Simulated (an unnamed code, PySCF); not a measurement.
# Timings for C2H3FS: r²SCAN, CCSD(T) and more

C2H3FS (SMILES FC1CS1) has 7 atoms, and is taken here as neutral and with spin multiplicity 1. A run at the CCSD(T)/def2-TZVP level (148 basis functions) finished in 14 s in the unnamed code, on 1 thread of an Intel Xeon 6975P-C (Granite Rapids).

Neighbour distances: C–S 1.79 to 1.81 Å, C–F 1.35 Å, C–C 1.48 Å, C–H 1.08 to 1.09 Å. Single points, run with the unnamed code. Each one ran with 1 thread of an Intel Xeon 6975P-C (Granite Rapids).
- r²SCAN-D4 (def2-SVP, 75 functions; no search from other starts): 1.0 s; energy −575.64026 hartree
- HF (STO-3G, 27 functions): 0.10 s; energy −567.72768 hartree

No ratio is drawn from the two times, since the runs differ in settings.

Another geometry was used too. Neighbour distances: C–S 1.81 to 1.82 Å, C–F 1.38 Å, C–C 1.51 Å, C–H 1.08 to 1.10 Å. The geometry need not be a minimum. NMR calculation, computed with PySCF 2.14.0 (with in-house routines). Settings: pcSseg-1 (90 functions); density fitting; PBE0. Result: mean C shielding 128.3 ppm, mean H shielding 28.05 ppm, HOMO–LUMO gap 6.98 eV.

Another geometry was used too. Neighbour distances: C–S 1.80 to 1.82 Å, C–F 1.35 Å, C–C 1.47 Å, C–H 1.10 Å. Single point, computed with the unnamed code. Settings: def2-TZVP (148 functions). CCSD(T) (8 frozen orbitals) took 14 s on 1 thread of an Intel Xeon 6975P-C (Granite Rapids). Result: energy −575.29976 hartree, correlation energy −0.80265 hartree.

The CCSD(T)/def2-TZVP run was launched with `dft run input.yaml --threads 1 --pin off --max-ram 2610MiB --events-out events.jsonl --progress --plain --runs-dir runs`.

Times are wall-clock times, each measured once on a shared host, where other jobs can slow it. The unnamed code was a development build of December 2026, and later builds may differ in speed. Unless noted, its times include a search for a lower state from other starts. The results hold for the settings shown, and need not be converged.
